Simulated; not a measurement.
# Timings for C2H3F3SeSi: PBE, CCSD(T) and more

C2H3F3SeSi (SMILES C=C[Se][Si](F)(F)F) has 10 atoms, and is taken here as neutral and with spin multiplicity 1. A run at the CCSD(T)/def2-TZVPP level (287 basis functions) needed 13 s, on one NVIDIA H100 GPU and 2 threads of an AMD EPYC 7R13 (Zen 3).

Neighbour distances include: Si–Se 2.23 Å, C–Se 1.93 Å, Si–F 1.58 Å, C–C 1.32 Å. Single points, computed with an electronic-structure code. Hardware for each run: one NVIDIA H100 GPU and 2 threads of an AMD EPYC 7R13 (Zen 3).

| Method | Basis | Energy (hartree) | Correlation energy (hartree) | HOMO–LUMO gap (eV) | Dipole (D) | Wall time | Notes |
| --- | --- | --- | --- | --- | --- | --- | --- |
| PBE-D4 | def2-TZVPP (287 functions) | −3068.09239 | – | 4.39 | 2.27 | 3.5 s | also forces |
| r²SCAN-D4 | def2-TZVPP (287 functions) | −3068.78257 | – | 4.87 | 2.32 | 4.0 s | also forces |
| PBE0-D4 | def2-TZVPP (287 functions) | −3068.20287 | – | 6.57 | – | 3.3 s |  |
| ωB97M-V | def2-TZVPP (287 functions) | −3068.73086 | – | 10.87 | 2.31 | 5.5 s | also forces |
| ωB97X-V | def2-TZVPP (287 functions) | −3068.58929 | – | 11.13 | – | 4.2 s |  |
| B2PLYP | def2-TZVPP (287 functions) | −3068.26341 | – | – | – | 2.9 s | 19 frozen orbitals |
| MP2 | def2-QZVPP (534 functions) | −3066.90181 | −1.85370 | – | – | 6.5 s | 19 frozen orbitals |
| CCSD(T) | def2-TZVPP (287 functions) | −3066.49194 | −1.51874 | – | – | 13 s | 19 frozen orbitals |

No ratio to PBE-D4/def2-TZVPP is drawn for the higher levels, because of different settings or a GPU on a shared host.

The CCSD(T)/def2-TZVPP run was launched with `dft run in.yaml --threads 2 --pin off --events-out ev --progress --plain --max-ram 22528MiB --backend cuda --devices 0, --max-vram 18GiB`.

Times are wall-clock times, each measured once on a host shared with other jobs, which makes it rough. Other jobs may have used the GPU too. The times of the program are those of a development build of December 2026. Unless noted, its times include a search for a lower state from other starts. The results hold for the settings shown, and need not be converged.
